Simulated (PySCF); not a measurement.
# Timings for C2H6O3Si: OPBE, PBE0 and more

C2H6O3Si (SMILES O=C(O)CO[SiH3]) has 12 atoms, and is taken here as neutral and with spin multiplicity 1. An NMR calculation at the PBE0/pcSseg-1 level (139 basis functions) needed 24 s in PySCF, on 1 thread of an Arm Neoverse V1.

Neighbour distances include: Si–O 1.62 Å, C–O 1.20 to 1.38 Å, C–C 1.52 Å, Si–H 1.45 to 1.47 Å. NMR calculations, computed with PySCF 2.14.0 (with in-house routines). Settings: density fitting. Each run used 1 thread of an Arm Neoverse V1.

| Method | Basis | Mean C shielding (ppm) | Mean H shielding (ppm) | HOMO–LUMO gap (eV) | Wall time | Notes |
| --- | --- | --- | --- | --- | --- | --- |
| OPBE | MINI (40 functions) | 138.9 | 26.33 | 5.01 | 4.7 s |  |
| LC-ωPBE | pcSseg-1 (139 functions) | 67.6 | 26.84 | 13.24 | 23 s | also field gradients |
| PBE0 | pcSseg-1 (139 functions) | 65.7 | 26.70 | 8.14 | 24 s | also fields on a grid |

No ratio to OPBE/MINI is drawn for LC-ωPBE/pcSseg-1 or PBE0/pcSseg-1, since the runs differ in settings.

Times are wall-clock times, each measured once on a host shared with other jobs, which makes it rough. Results belong to these settings; their convergence is not shown here.
